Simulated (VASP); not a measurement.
# What PBE and r²SCAN cost for GdFe2Si2

The system is a crystal of composition GdFe2Si2. A run at the r²SCAN level (5 atoms, 12×12×12 k mesh) finished in 1.9 h in VASP, with 1 MPI rank on an Intel Xeon Platinum 8375C (Ice Lake).

Cell: 5 atoms, space group I4/mmm, edges of 5.666 Å, angles of 139.7°, 139.7° and 58.3°, 15.06 Å³ per atom. Single points with forces, stress and populations, run with VASP 6.6.1. Settings: spin-polarised. Each run used 1 MPI rank on an Intel Xeon Platinum 8375C (Ice Lake).

| Method | Basis | k mesh | Gap (eV) | Pressure (GPa) | Largest force (eV/Å) | Net moment (μB) | Wall time | Notes |
| --- | --- | --- | --- | --- | --- | --- | --- | --- |
| PBE | PAW (Fe, Gd, Si), 600 eV | 6×6×6 | none | 1.0 | 0.076 | 5.82 | 16 min |  |
| r²SCAN | PAW (Fe, Gd, Si), 520 eV | 12×12×12 | none | 0.2 | 0.001 | 9.05 | 1.9 h | also field gradients |

No ratio is drawn from the two times, since the runs differ in settings.

The r²SCAN run was launched with `mpirun -np 1 vasp_std > vasp.out`.

Each time is the wall time of a single run on a shared host, where other jobs can slow it. The results hold for the settings shown, and need not be converged.
